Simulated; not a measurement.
# What r²SCAN and CCSD(T) cost for CHAlOS

CHAlOS has 5 atoms, and is taken here as neutral and with spin multiplicity 1. A run at the CCSD(T)/def2-TZVPP level (160 basis functions) needed 38 s, on 1 thread of an Arm Neoverse V1. Every run below took under a minute.

Neighbour distances include: Al–S 2.06 Å, Al–O 1.97 Å, Al–C 1.98 Å, C–O 1.27 Å. Single points, run with an electronic-structure code. Each run used 1 thread of an Arm Neoverse V1.

| Method | Basis | Energy (hartree) | Wall time | Notes |
| --- | --- | --- | --- | --- |
| r²SCAN-D4 | def2-SVP (69 functions) | −754.13913 | 1.9 s | no search from other starts |
| HF | STO-3G (29 functions) | −743.92550 | 0.17 s |  |

No ratio is drawn from the two times, since the runs differ in settings.

Another geometry was used too. Neighbour distances include: Al–S 2.01 Å, Al–O 1.99 Å, Al–C 1.92 Å, C–O 1.26 Å. Single point, computed with an electronic-structure code. Settings: def2-TZVPP (160 functions). CCSD(T) (12 frozen orbitals) took 38 s on 1 thread of an Arm Neoverse V1. Result: energy −753.48964 hartree, correlation energy −0.66736 hartree.

The CCSD(T)/def2-TZVPP run was launched with `dft run input.yaml --threads 1 --pin off --max-ram 2610MiB --events-out events.jsonl --progress --plain --runs-dir runs`.

Times are wall-clock times, each measured once on a host shared with other jobs, which makes it rough. The program was a development build of December 2026, and later builds may differ in speed. Unless noted, its times include a search for a lower state from other starts. Results belong to these settings; their convergence is not shown here.
